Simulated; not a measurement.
# The cost of calculations on Si2H4BrCl

Si2H4BrCl has 8 atoms, and is taken here with a charge of +1 and with spin multiplicity 2. A run at the ωB97/def2-SVPD level (148 basis functions) took 26 s, on 4 threads of an Arm Neoverse V2.

Neighbour distances: Si–Br 2.22 Å, Si–Cl 2.05 Å, Si–Si 2.33 Å, Si–H 1.48 to 1.49 Å. Single points, run with an electronic-structure code. Settings: unrestricted. Each one ran with 4 threads of an Arm Neoverse V2.
- revPBE (def2-SVP, 106 functions; also forces): 3.1 s; energy −3614.39705 hartree
- ωB97 (def2-SVPD, 148 functions): 26 s; energy −3614.96167 hartree

No ratio is drawn from the two times, since the runs differ in settings.

The ωB97/def2-SVPD run was launched with `dft run in.yaml --threads 4 --pin off --events-out ev --progress --plain --max-ram 10444MiB`.

Times are wall-clock times, each measured once on a host shared with other jobs, which makes it rough. The times of the program are those of a development build of December 2026. Unless noted, its times include a search for a lower state from other starts. Results belong to these settings; their convergence is not shown here.
